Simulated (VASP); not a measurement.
# Li3Fe: results and run times by method

The system is a crystal of composition Li3Fe. A relaxation of cell and atoms at the r²SCAN level (8 atoms, 4×4×4 k mesh) needed 45 min in VASP, with 1 MPI rank on an Intel Xeon.

Starting cell: 8 atoms, space group Pm-3n, edges of 4.609 Å, angles of 90°, 12.24 Å³ per atom. Relaxations of cell and atoms, computed with VASP 6.6.1. Further output: populations. Settings: a 4×4×4 k mesh; spin-polarised.
- PBE (plane waves to 750 eV with PAW (Fe, Li_sv)): 19 min with 1 MPI rank on an AMD EPYC (Zen 5); relaxed volume 15.64 Å³/atom, no gap, net moment 5.21 μB
- r²SCAN (plane waves to 830 eV with PAW (Fe, Li_sv)): 45 min with 1 MPI rank on an Intel Xeon; relaxed volume 16.04 Å³/atom, no gap, net moment 5.23 μB

No cost ratio is given, since the runs differ in hardware and settings. The time of r²SCAN includes a first relaxation with PBE, which took 18 min.

Each step of the r²SCAN run was launched with `mpirun -np 1 vasp_std > vasp.out`.

Times are wall-clock times, each measured once on a shared host, where other jobs can slow it. The results hold for the settings shown, and need not be converged.
